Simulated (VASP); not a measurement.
# The cost of calculations on Cs3LuO3

The system is a crystal of composition Cs3LuO3. A run at the r²SCAN level (7 atoms, 6×6×6 k mesh) finished in 8.4 min in VASP, with 1 MPI rank on an Intel Xeon (Emerald Rapids).

Cell: 7 atoms, space group Pm-3m, edges of 5.545 Å, angles of 90°, 24.35 Å³ per atom. Single points, run with VASP 6.6.1. Settings: a 6×6×6 k mesh; no spin polarisation. Each run used 1 MPI rank on an Intel Xeon (Emerald Rapids).

| Method | Basis | Gap (eV) | Pressure (GPa) | Wall time | Notes |
| --- | --- | --- | --- | --- | --- |
| PBE | PAW (Cs_sv, Lu, O), 600 eV | 0.73 | 0.4 | 2.3 min |  |
| r²SCAN | PAW (Cs_sv, Lu, O), 660 eV | 1.11 | −1.0 | 8.4 min | also fields on a grid |

No ratio is drawn from the two times, since the runs differ in settings. The time of r²SCAN includes a first step with PBE, which took 2.9 min.

Each step of the r²SCAN run was launched with `mpirun -np 1 vasp_std > vasp.out`.

Each time is the wall time of a single run on a host shared with other jobs, which makes it rough. Gaps are read on the k mesh, which can miss the band edges. Results belong to these settings; their convergence is not shown here.
